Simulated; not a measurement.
# CrTl2O4: results and run times by method

The system is a periodic cell of composition CrTl2O4. A run at the r²SCAN level (28 atoms, 3×4×2 k mesh) needed 3.0 min, on 1 thread of an Arm Neoverse V2. Every run below took under ten minutes.

Starting cell: 28 atoms, space group Pnma, edges of 7.908, 5.913 and 10.730 Å, angles of 90°, 17.92 Å³ per atom. Relaxation of the atoms, run with an electronic-structure code. Further output: populations, fields on a grid and field gradients. Settings: plane waves to 420 eV with PAW; a 3×4×2 k mesh; no spin polarisation. PBE took 7.4 min on 1 thread of an Arm Neoverse V2. Result: gap 2.27 eV.

Cell: 28 atoms, space group Pnma, edges of 7.908, 5.913 and 10.730 Å, angles of 90°, 17.92 Å³ per atom. Single point with forces, stress, populations and field gradients, run with an electronic-structure code. Settings: plane waves to 500 eV with PAW; a 3×4×2 k mesh; no spin polarisation. r²SCAN took 3.0 min on 1 thread of an Arm Neoverse V2. Result: gap 2.44 eV, pressure −1.6 GPa, largest force 0.535 eV/Å.

The forces show that the atoms are well away from equilibrium.

The r²SCAN run was launched with `dft run input.yaml --threads 1 --pin off --max-ram 3072MiB --backend cpu --events-out ev --progress --plain --runs-dir out`.

Each time is the wall time of a single run on a host shared with other jobs, which makes it rough. The times of the program are those of a development build of December 2026. Gaps are read on the k mesh, which can miss the band edges. Results belong to these settings; their convergence is not shown here.
